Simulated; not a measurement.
# How long does CCSD(T) take for CH7OSi?

CH7OSi has 10 atoms, and is taken here as neutral and with spin multiplicity 2. A run at the CCSD(T)/def2-TZVPP level (202 basis functions) needed 2.2 min, on 4 threads of an Arm Neoverse V1.

Neighbour distances include: Si–O 1.66 Å, C–O 1.35 Å, Si–H 1.48 to 1.49 Å, C–H 1.08 to 1.09 Å. No bond of normal length joins H2 and CH5OSi, which come within 2.87 Å. Single points, run with an electronic-structure code. Settings: unrestricted. Each run used 4 threads of an Arm Neoverse V1.

| Method | Basis | Energy (hartree) | Correlation energy (hartree) | Wall time | Notes |
| --- | --- | --- | --- | --- | --- |
| LDA | def2-TZVPP (202 functions) | −404.87604 | – | 1.0 s |  |
| PBE-D4 | def2-TZVPP (202 functions) | −406.72184 | – | 1.9 s |  |
| B97M-V | def2-TZVPP (202 functions) | −406.91784 | – | 8.0 s |  |
| r²SCAN-D4 | def2-TZVPP (202 functions) | −406.92943 | – | 3.9 s |  |
| HF | STO-3G (26 functions) | −400.83059 | – | 0.10 s |  |
| B3LYP-D4 | def2-TZVPP (202 functions) | −407.06228 | – | 2.5 s |  |
| PBE0-D4 | def2-TZVPP (202 functions) | −406.76151 | – | 2.4 s |  |
| ωB97M-V | def2-TZVPP (202 functions) | −406.93059 | – | 7.5 s |  |
| B2PLYP | def2-TZVPP (202 functions) | −406.80598 | – | 3.8 s | 7 frozen orbitals |
| MP2 | def2-QZVPP (394 functions) | −406.34382 | −0.58085 | 14 s | 7 frozen orbitals |
| RPA@PBE | def2-TZVPP (202 functions) | −406.66399 | −0.96092 | 3.8 s | 7 frozen orbitals |
| CCSD(T) | def2-TZVPP (202 functions) | −406.35141 | −0.60416 | 2.2 min | 7 frozen orbitals |

No ratio to PBE-D4/def2-TZVPP is drawn for the higher levels, because of different settings or searches for a lower state.

The CCSD(T)/def2-TZVPP run was launched with `dft run in.yaml --threads 4 --pin off --events-out ev --progress --plain --max-ram 9574MiB`.

Each time is the wall time of a single run on a shared host, where other jobs can slow it. The program was a development build of December 2026, and later builds may differ in speed. Unless noted, its times include a search for a lower state from other starts. Results belong to these settings; their convergence is not shown here.
